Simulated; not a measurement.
# C2H8OSi: results and run times by method

C2H8OSi has 12 atoms, and is taken here with a charge of +1 and with spin multiplicity 2. A run at the PBE0-D4/def2-TZVP level (178 basis functions) finished in 6.0 s, on 4 threads of an Intel Xeon at 2.5 GHz, building on an earlier run.

Neighbour distances include: Si–O 1.67 Å, C–O 1.42 Å, C–C 1.51 Å, Si–H 1.49 to 1.50 Å. Single points, run with an electronic-structure code. Settings: def2-TZVP (178 functions); unrestricted; no search from other starts; started from an earlier run. Hardware for each run: 4 threads of an Intel Xeon at 2.5 GHz.

| Method | Energy (hartree) | Wall time |
| --- | --- | --- |
| PBE-D4 | −445.12842 | 4.4 s |
| r²SCAN-D4 | −445.35410 | 7.0 s |
| PBE0-D4 | −445.16170 | 6.0 s |

No ratio to PBE-D4 is drawn for r²SCAN-D4 or PBE0-D4, because of a start from an earlier run.

The PBE0-D4 run was launched with `dft run in.yaml --threads 4 --pin off --events-out ev --progress --plain --max-ram 3916MiB`.

Each time is the wall time of a single run on a host shared with other jobs, which makes it rough. The times of the program are those of a development build of December 2026. Results belong to these settings; their convergence is not shown here.
